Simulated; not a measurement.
# BSnSiH2O: results and run times by method

BSnSiH2O (SMILES O=[B][Sn]=[SiH2]) has 6 atoms, and is taken here as neutral and with spin multiplicity 2. A run at the CCSD(T)/def2-SVP level (82 basis functions) finished in 30 s, on 1 thread of an Arm Neoverse V2.

Neighbour distances: Sn–Si 2.59 Å, B–Sn 2.31 Å, B–O 1.22 Å, Si–H 1.51 Å. Single points, run with an electronic-structure code. Settings: unrestricted; core potential. Hardware for each run: 1 thread of an Arm Neoverse V2.

| Method | Basis | Energy (hartree) | Correlation energy (hartree) | Dipole (D) | Wall time | Notes |
| --- | --- | --- | --- | --- | --- | --- |
| PBE0 | def2-TZVPD (194 functions) | −604.89068 | – | 4.36 | 20 s | also forces |
| MP2 | def2-TZVPP (182 functions) | −603.78904 | −0.73381 | – | 21 s | 11 frozen orbitals |
| CCSD(T) | def2-SVP (82 functions) | −603.31751 | −0.48930 | – | 30 s | 11 frozen orbitals |

No ratio to PBE0/def2-TZVPD is drawn for MP2/def2-TZVPP or CCSD(T)/def2-SVP, since the runs differ in settings.

Another geometry was used too. Neighbour distances: Sn–Si 2.48 Å, B–Sn 2.28 Å, B–O 1.19 Å, Si–H 1.47 to 1.48 Å. Single point, computed with an electronic-structure code. Settings: def2-SVP (82 functions); unrestricted; no search from other starts; core potential. r²SCAN-D4 took 5.7 s on 1 thread of an Arm Neoverse V2. Result: energy −604.89814 hartree.

The CCSD(T)/def2-SVP run was launched with `dft run input.yaml --threads 1 --pin off --max-ram 2610MiB --events-out events.jsonl --progress --plain --runs-dir runs`.

Each time is the wall time of a single run on a host shared with other jobs, which makes it rough. The times of the program are those of a development build of December 2026. Unless noted, its times include a search for a lower state from other starts. The results hold for the settings shown, and need not be converged.
